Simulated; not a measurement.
CH5ClOSi2: results and run times by method

CH5ClOSi2 has 10 atoms, and is taken here as neutral and with spin multiplicity 1. A run at the CCSD(T)/def2-TZVPP level (258 basis functions) finished in 1.8 min, on 4 threads of an Arm Neoverse V2. Every run below took under five minutes.

Neighbour distances include: Si–Cl 2.15 Å, Si–Si 2.59 Å, Si–O 1.63 Å, Si–C 1.83 to 1.95 Å. Single points, run with an electronic-structure code. Each run used 4 threads of an Arm Neoverse V2.

Method     Basis                       Energy (hartree)  Correlation energy (hartree)  HOMO–LUMO gap (eV)  Dipole (D)  Wall time  Notes
BLYP-D4    def2-TZVPP (258 functions)  −1155.64810       –                             3.28                –           1.8 s
revPBE-D4  def2-TZVPP (258 functions)  −1155.45678       –                             3.30                –           1.9 s
B97M-V     def2-TZVPP (258 functions)  −1155.38683       –                             3.70                –           8.5 s
r²SCAN-D4  def2-TZVPP (258 functions)  −1155.53051       –                             3.61                1.89        4.6 s      also forces
HSE06-D4   def2-TZVPP (258 functions)  −1155.12968       –                             4.34                –           3.1 s
PBE0-D4    def2-TZVPP (258 functions)  −1155.15670       –                             5.10                –           3.1 s
ωB97X-V    def2-TZVPP (258 functions)  −1155.47090       –                             9.31                –           7.5 s
PBE-QIDH   def2-TZVPP (258 functions)  −1154.87654       –                             –                   –           5.5 s      17 frozen orbitals
MP2        def2-QZVPP (474 functions)  −1154.08847       −0.90625                      –                   –           19 s       17 frozen orbitals
RPA@PBE    def2-TZVPP (258 functions)  −1154.47543       −1.39696                      –                   –           4.4 s      17 frozen orbitals
CCSD(T)    def2-TZVPP (258 functions)  −1154.07207       −0.92596                      –                   –           1.8 min    17 frozen orbitals

At the same numerical settings on the same kind of machine, PBE-QIDH/def2-TZVPP took about 3.1 times as long as BLYP-D4/def2-TZVPP, RPA@PBE/def2-TZVPP about 2.5 times and CCSD(T)/def2-TZVPP about 61 times. No ratio to BLYP-D4/def2-TZVPP is drawn for r²SCAN-D4/def2-TZVPP or MP2/def2-QZVPP, since the runs differ in settings.

The CCSD(T)/def2-TZVPP run was launched with:
    dft run in.yaml --threads 4 --pin off --events-out ev --progress --plain --max-ram 10444MiB

Each time is the wall time of a single run on a host shared with other jobs, which makes it rough. The program was a development build of December 2026, and later builds may differ in speed. Unless noted, its times include a search for a lower state from other starts. Results belong to these settings; their convergence is not shown here.
